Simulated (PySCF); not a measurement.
The cost of calculations on C6H19BN2O

C6H19BN2O (SMILES CN(C)BN(C)C.COC) has 29 atoms, and is taken here as neutral and with spin multiplicity 1. A run at the CAM-B3LYP-D3(BJ)/ma-def2-SVP level (275 basis functions) needed 34 s in PySCF, on 1 thread of an Arm Neoverse V2. Every run below took under a minute.

Neighbour distances include: C–O 1.40 Å, C–N 1.44 Å, B–N 1.42 Å, C–H 1.10 to 1.11 Å. No bond of normal length joins C4H13BN2 and C2H6O, which come within 2.58 Å. Single points, run with PySCF 2.14.0 (with in-house routines). Settings: ma-def2-SVP (275 functions); density fitting. Each one ran with 1 thread of an Arm Neoverse V2.

Method            Energy (hartree)  HOMO–LUMO gap (eV)  Dipole (D)  Wall time
BP86              −449.34593        4.63                0.18        58 s
CAM-B3LYP-D3(BJ)  −449.14402        8.06                0.32        34 s
ωB97X-D3(BJ)      −449.59151        9.87                0.32        32 s

No ratio to BP86 is drawn for CAM-B3LYP-D3(BJ) or ωB97X-D3(BJ), since the runs differ in settings.

Times are wall-clock times, each measured once on a shared host, where other jobs can slow it. Results belong to these settings; their convergence is not shown here.
